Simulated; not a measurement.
# The cost of calculations on In3SbAs2

The system is a crystal of composition In3SbAs2. A run at the HSE06 level (6 atoms, 4×4×4 k mesh) needed 3.8 min, on 4 threads of an Arm Neoverse V2. Every run below took under five minutes.

Cell: 6 atoms, space group Imm2, edges of 7.666 Å, angles of 146.4°, 60° and 131.9°, 30.64 Å³ per atom. Single points with forces, stress and bands on a path, run with an electronic-structure code. Settings: no spin polarisation. Each one ran with 4 threads of an Arm Neoverse V2.

| Method | Basis | k mesh | Gap (eV) | Pressure (GPa) | Largest force (eV/Å) | Wall time | Notes |
| --- | --- | --- | --- | --- | --- | --- | --- |
| PBE | PAW, 420 eV | 8×8×8 | none | 1.8 | 0.016 | 30 s | also fields on a grid |
| r²SCAN | PAW, 500 eV | 8×8×8 | none | 0.0 | 0.006 | 41 s |  |
| HSE06 | PAW, 420 eV | 4×4×4 | 0.16 | −0.1 | 0.040 | 3.8 min |  |

No ratio to PBE is drawn for r²SCAN or HSE06, since the runs differ in settings.

Starting cell: 6 atoms, space group Imm2, edges of 7.761 Å, angles of 146.4°, 59.9° and 131.9°, 31.79 Å³ per atom. Relaxation of cell and atoms, run with an electronic-structure code. Further output: fields on a grid. Settings: plane waves to 500 eV with PAW; a 6×6×6 k mesh; no spin polarisation. r²SCAN took 1.9 min on 4 threads of an Arm Neoverse V2. Result: relaxed volume 30.64 Å³/atom, gap 0.03 eV.

The HSE06 run was launched with `dft run input.yaml --threads 4 --pin off --max-ram 6451MiB --backend cpu --events-out ev --progress --plain --runs-dir out`.

Times are wall-clock times, each measured once on a shared host, where other jobs can slow it. The program was a development build of December 2026, and later builds may differ in speed. Gaps are read on the k mesh, which can miss the band edges. The results hold for the settings shown, and need not be converged.
